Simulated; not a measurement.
# How long does r²SCAN take for AlSiNHO?

AlSiNHO (SMILES [O-][Al+][N]=[SiH]) has 5 atoms, and is taken here as neutral and with spin multiplicity 2. A run at the r²SCAN-D4/def2-SVP level (69 basis functions) finished in 6.3 s, on 1 thread of an Intel Xeon at 2.5 GHz (Skylake/Cascade Lake).

Neighbour distances: Al–O 1.57 Å, Si–N 1.62 Å, Al–N 1.78 Å, Si–H 1.47 Å. Single points, computed with an electronic-structure code. Settings: unrestricted. Hardware for each run: 1 thread of an Intel Xeon at 2.5 GHz (Skylake/Cascade Lake).

| Method | Basis | Energy (hartree) | Wall time | Notes |
| --- | --- | --- | --- | --- |
| r²SCAN-D4 | def2-SVP (69 functions) | −662.05889 | 6.3 s | no search from other starts |
| HF | STO-3G (29 functions) | −652.61793 | 8.1 s |  |

No ratio is drawn from the two times, since the runs differ in settings. ⟨S²⟩ of the unrestricted determinant reaches 1.35, against 0.75 for a pure spin state.

The r²SCAN-D4/def2-SVP run was launched with `dft run input.yaml --threads 1 --pin off --max-ram 2610MiB --events-out events.jsonl --progress --plain --runs-dir runs`.

Times are wall-clock times, each measured once on a host shared with other jobs, which makes it rough. The times of the program are those of a development build of December 2026. Unless noted, its times include a search for a lower state from other starts. Results belong to these settings; their convergence is not shown here.
